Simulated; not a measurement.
C3H3GaMg at 2 levels of theory: results, times and hardware

C3H3GaMg (SMILES C1=[CH][Ga]2[Mg][CH]12) has 8 atoms, and is taken here as neutral and with spin multiplicity 1. A run at the r²SCAN-D4/def2-SVP level (107 basis functions) finished in 2.8 s, on 2 threads of an Arm Neoverse V1.

Neighbour distances include: Mg–Ga 2.80 Å, Ga–C 2.15 to 2.24 Å, Mg–C 2.15 Å, C–C 1.36 to 1.44 Å. Single points, run with an electronic-structure code. Hardware for each run: 2 threads of an Arm Neoverse V1.

Method     Basis                     Energy (hartree)  Wall time  Notes
r²SCAN-D4  def2-SVP (107 functions)  −2240.41267       2.8 s      no search from other starts
HF         STO-3G (45 functions)     −2211.70885       1.2 s

No cost ratio is given, since the runs differ in settings.

The r²SCAN-D4/def2-SVP run was launched with:
    dft run input.yaml --threads 2 --pin off --max-ram 4350MiB --events-out events.jsonl --progress --plain --runs-dir runs

Times are wall-clock times, each measured once on a host shared with other jobs, which makes it rough. The program was a development build of December 2026, and later builds may differ in speed. Unless noted, its times include a search for a lower state from other starts. Results belong to these settings; their convergence is not shown here.
